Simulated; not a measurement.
# Timings for Ge2O4: PBE, RPA@PBE and more

Ge2O4 has 6 atoms, and is taken here with a charge of −1 and with spin multiplicity 2. A run at the RPA@PBE/def2-TZVPD level (268 basis functions) needed 16 s, on 4 threads of an Arm Neoverse V1, building on an earlier run.

Neighbour distances: Ge–Ge 2.71 Å, Ge–O 1.67 to 1.97 Å. Single points, run with an electronic-structure code. Settings: no search from other starts. Each run used 4 threads of an Arm Neoverse V1.

| Method | Basis | Energy (hartree) | Correlation energy (hartree) | Wall time | Notes |
| --- | --- | --- | --- | --- | --- |
| PBE-D4 | def2-TZVPD (268 functions) | −4454.26489 | – | 8.0 s | unrestricted; started from an earlier run |
| r²SCAN-D4 | def2-TZVPD (268 functions) | −4455.01699 | – | 18 s | unrestricted; started from an earlier run; also forces |
| HF | def2-TZVPD (268 functions) | −4450.38787 | – | 32 s | unrestricted; started from an earlier run |
| B3LYP-D3(BJ)-ATM | cc-pVDZ (110 functions) | −4455.03333 | – | 3.8 s | restricted open-shell |
| HSE06-D4 | def2-TZVPD (268 functions) | −4454.31419 | – | 19 s | unrestricted; started from an earlier run |
| PBE0-D4 | def2-TZVPD (268 functions) | −4454.32478 | – | 21 s | unrestricted; started from an earlier run |
| MP2 | def2-TZVPD (268 functions) | −4451.84287 | −1.45494 | 21 s | 22 frozen orbitals; unrestricted; started from an earlier run |
| RPA@PBE | def2-TZVPD (268 functions) | −4452.40616 | −2.15952 | 16 s | 22 frozen orbitals; unrestricted; started from an earlier run |

No ratio to PBE-D4/def2-TZVPD is drawn for the higher levels, because of different settings or a start from an earlier run.

The RPA@PBE/def2-TZVPD run was launched with `dft run in.yaml --threads 4 --pin off --events-out ev --progress --plain --max-ram 4787MiB`.

Times are wall-clock times, each measured once on a host shared with other jobs, which makes it rough. The program was a development build of December 2026, and later builds may differ in speed. Results belong to these settings; their convergence is not shown here.
